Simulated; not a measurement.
What PBE and HSE06 cost for RuSi32

The system is a supercell of composition RuSi32. A run at the HSE06 level (33 atoms, 1×1×1 shifted k mesh) took 43 s, on 8 threads of an AMD EPYC 7R43 (Zen 3), building on an earlier run.

Cell: 33 atoms, edges of 9.474 Å, angles of 109.5°, 19.84 Å³ per atom. Single points with forces, run with an electronic-structure code. Settings: a 1×1×1 shifted k mesh; no spin polarisation. Hardware for each run: 8 threads of an AMD EPYC 7R43 (Zen 3).

Method  Basis                         Gap (eV)  Largest force (eV/Å)  Wall time  Notes
PBE     PAW (an earlier set), 550 eV  0.02      0.009                 6.9 s
r²SCAN  PAW (an earlier set), 500 eV  0.03      0.148                 9.9 s
HSE06   PAW (an earlier set), 420 eV  –         0.215                 43 s       started from an earlier run; also populations and analysis of states

No ratio to PBE is drawn for r²SCAN or HSE06, since the runs differ in settings. At one k point in this cell, the results of HSE06 may be off.

The HSE06 run was launched with:
    dft run input.yaml --threads 8 --pin off --max-ram 18841MiB --backend cpu --events-out ev --progress --plain --runs-dir out

Each time is the wall time of a single run on a host shared with other jobs, which makes it rough. The times of the program are those of a development build of December 2026. Gaps lie between the cell's highest filled and lowest empty level on the k mesh. The 1×1×1 mesh is coarse, and a denser one would cost more. The results hold for the settings shown, and need not be converged.
